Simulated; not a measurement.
Timings for CH5F2NSi: PBE, CCSD(T) and more

CH5F2NSi has 10 atoms, and is taken here as neutral and with spin multiplicity 1. A run at the CCSD(T)/def2-TZVPP level (236 basis functions) needed 3.1 s, on one NVIDIA H100 GPU and 4 threads of an AMD EPYC 7R13 (Zen 3). Every run below took under a minute.

Neighbour distances include: Si–F 1.59 to 1.60 Å, Si–N 1.69 Å, Si–C 1.84 Å, N–H 1.01 Å. The geometry need not be a minimum. Single points, run with an electronic-structure code.

Method     Basis                       Energy (hartree)  Correlation energy (hartree)  HOMO–LUMO gap (eV)  Wall time  Hardware                                            Notes
LDA        def2-TZVPP (236 functions)  −582.12369        –                             –                   1.3 s      4 threads, AMD EPYC 7R13 (Zen 3)
PBE-D4     def2-TZVPP (236 functions)  −584.92363        –                             –                   2.0 s      4 threads, AMD EPYC 7R13 (Zen 3)
B97M-V     def2-TZVPP (236 functions)  −585.23361        –                             –                   7.0 s      4 threads, AMD EPYC 7R13 (Zen 3)
r²SCAN-D4  def2-TZVPP (236 functions)  −585.22760        –                             –                   3.5 s      4 threads, AMD EPYC 7R13 (Zen 3)
B3LYP-D4   def2-TZVPP (236 functions)  −585.42261        –                             –                   2.5 s      4 threads, AMD EPYC 7R13 (Zen 3)
PBE0-D4    def2-TZVPP (236 functions)  −584.96489        –                             8.83                2.6 s      4 threads, AMD EPYC 7R13 (Zen 3)
ωB97M-V    def2-TZVPP (236 functions)  −585.27696        –                             –                   8.5 s      4 threads, AMD EPYC 7R13 (Zen 3)
B2PLYP     def2-TZVPP (236 functions)  −585.08488        –                             –                   6.0 s      4 threads, AMD EPYC 7R13 (Zen 3)                    9 frozen orbitals
MP2        def2-QZVPP (448 functions)  −584.50420        −1.09179                      –                   3.4 s      1 × NVIDIA H100 + 4 threads, AMD EPYC 7R13 (Zen 3)  9 frozen orbitals
RPA@PBE    def2-TZVPP (236 functions)  −584.90292        −1.57296                      –                   6.0 s      4 threads, AMD EPYC 7R13 (Zen 3)                    9 frozen orbitals
CCSD(T)    def2-TZVPP (236 functions)  −584.45390        −1.06556                      –                   3.1 s      1 × NVIDIA H100 + 4 threads, AMD EPYC 7R13 (Zen 3)  9 frozen orbitals

No ratio to PBE-D4/def2-TZVPP is drawn for the higher levels, because of different hardware or settings or possibly different loads on the hosts. A busy host probably lengthened the runs of ωB97M-V/def2-TZVPP, B2PLYP/def2-TZVPP and RPA@PBE/def2-TZVPP.

Neighbour distances at the start include: Si–F 1.59 Å, Si–N 1.71 Å, Si–C 1.84 Å, N–H 1.01 to 1.02 Å. Geometry optimisation, computed with an electronic-structure code. Settings: def2-TZVP (191 functions). PBE0-D4 took 16 s on one NVIDIA H100 GPU and 4 threads of an AMD EPYC 7R13 (Zen 3). Result: energy −584.96184 hartree, dipole 2.55 D.

The CCSD(T)/def2-TZVPP run was launched with:
    dft run in.yaml --threads 4 --pin off --events-out ev --progress --plain --max-ram 46080MiB --backend cuda --devices 0, --max-vram 37GiB

Each time is the wall time of a single run on a host shared with other jobs, which makes it rough. Other jobs may have used the GPU too. The times of the program are those of a development build of December 2026. Unless noted, its times include a search for a lower state from other starts. The results hold for the settings shown, and need not be converged.
